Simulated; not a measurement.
# What PBE and r²SCAN cost for Na4TiO3

The system is a crystal of composition Na4TiO3. A run at the r²SCAN level (8 atoms, 12×12×2 k mesh) needed 4.7 min, on 1 thread of an Intel Xeon at 2.7 GHz. Every run below took under five minutes.

Cell: 8 atoms, space group Pmmm, edges of 2.754, 2.757 and 15.509 Å, angles of 90°, 14.72 Å³ per atom. Single points with forces, stress and populations, run with an electronic-structure code. Settings: a 12×12×2 k mesh; spin-polarised. Each run used 1 thread of an Intel Xeon at 2.7 GHz.

| Method | Basis | Gap (eV) | Pressure (GPa) | Largest force (eV/Å) | Net moment (μB) | Wall time | Notes |
| --- | --- | --- | --- | --- | --- | --- | --- |
| PBE | PAW, 420 eV | none | 0.0 | 0.001 | 0.43 | 4.4 min | also bands on a path, DOS and Bader charges |
| r²SCAN | PAW, 500 eV | none | −2.7 | 0.232 | 0.44 | 4.7 min |  |

No cost ratio is given, since the runs differ in settings.

The r²SCAN run was launched with `dft run input.yaml --threads 1 --pin off --max-ram 2560MiB --backend cpu --events-out ev --progress --plain --runs-dir out`.

Times are wall-clock times, each measured once on a host shared with other jobs, which makes it rough. The program was a development build of December 2026, and later builds may differ in speed. With spin, its times can include a search for a lower state. Some runs may not have reached the lowest state. Results belong to these settings; their convergence is not shown here.
